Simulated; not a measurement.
# The cost of calculations on Ag3Cu3P2S8

The system is a periodic cell of composition Ag3Cu3P2S8. A run at the HSE06 level (16 atoms, 2×2×2 k mesh) took 1.9 min, on one NVIDIA H100 GPU and 2 threads of an AMD EPYC 7R13 (Zen 3). Every run below took under five minutes.

Cell: 16 atoms, space group P1, edges of 6.262, 6.368 and 7.701 Å, angles of 89.6°, 89.6° and 89.5°, 19.19 Å³ per atom. Single points with forces, stress and bands on a path, run with an electronic-structure code. Settings: no spin polarisation. Each run used one NVIDIA H100 GPU and 2 threads of an AMD EPYC 7R13 (Zen 3).
- PBE (plane waves to 420 eV with PAW; 4×4×4 mesh): 35 s; gap 1.07 eV, pressure 2.0 GPa, largest force 0.257 eV/Å
- r²SCAN (plane waves to 500 eV with PAW; 4×4×4 mesh): 26 s; gap 1.46 eV, pressure 0.0 GPa, largest force 0.005 eV/Å
- HSE06 (plane waves to 420 eV with PAW; 2×2×2 mesh; also fields on a grid): 1.9 min; gap 2.35 eV, pressure 1.0 GPa, largest force 0.535 eV/Å
- PBE0 (plane waves to 420 eV with PAW; 2×2×2 mesh): 82 s; gap 3.06 eV, pressure 0.8 GPa, largest force 0.555 eV/Å

No ratio to PBE is drawn for r²SCAN, HSE06 or PBE0, since the runs differ in settings. A busy host probably lengthened the run of PBE.

Starting cell: 16 atoms, space group P1, edges of 6.309, 6.445 and 7.742 Å, angles of 89.7°, 19.67 Å³ per atom. Relaxation of cell and atoms, computed with an electronic-structure code. Further output: fields on a grid. Settings: plane waves to 500 eV with PAW; a 4×4×4 k mesh; no spin polarisation. r²SCAN took 51 s on one NVIDIA H100 GPU and 2 threads of an AMD EPYC 7R13 (Zen 3). Result: relaxed volume 19.19 Å³/atom, gap 1.46 eV.

Times are wall-clock times, each measured once on a host shared with other jobs, which makes it rough. Other jobs may have used the GPU too. The program was a development build of December 2026, and later builds may differ in speed. Gaps are read on the k mesh, which can miss the band edges. Results belong to these settings; their convergence is not shown here.
